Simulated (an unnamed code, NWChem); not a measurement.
# The cost of calculations on CH2BrI

CH2BrI has 5 atoms, and is taken here with a charge of +1 and with spin multiplicity 2. A run at the CCSD(T)/3-21G level (69 basis functions) needed 25 s in the unnamed code, on 1 thread of an Arm Neoverse V1.

Neighbour distances: C–I 2.16 Å, C–Br 1.93 Å, C–H 1.09 Å. Single point, run with the unnamed code. Settings: 3-21G (69 functions); unrestricted. CCSD(T) (28 frozen orbitals) took 25 s on 1 thread of an Arm Neoverse V1. Result: energy −9486.54908 hartree, correlation energy −0.18415 hartree.

Another geometry was used too. Neighbour distances: C–I 2.13 Å, C–Br 1.92 Å, C–H 1.08 Å. Single point, run with NWChem 7.3.0. Settings: def2-SVP (82 functions); unrestricted; core potential; PBE0. Result: energy −2910.11810 hartree.

The CCSD(T)/3-21G run was launched with `dft run run.yaml --threads 1 --pin off --max-ram 2610MiB --events-out events.jsonl --progress --plain --runs-dir runs`.

Times are wall-clock times, each measured once on a shared host, where other jobs can slow it. The times of the unnamed code are those of a development build of December 2026. Unless noted, its times include a search for a lower state from other starts. The results hold for the settings shown, and need not be converged.
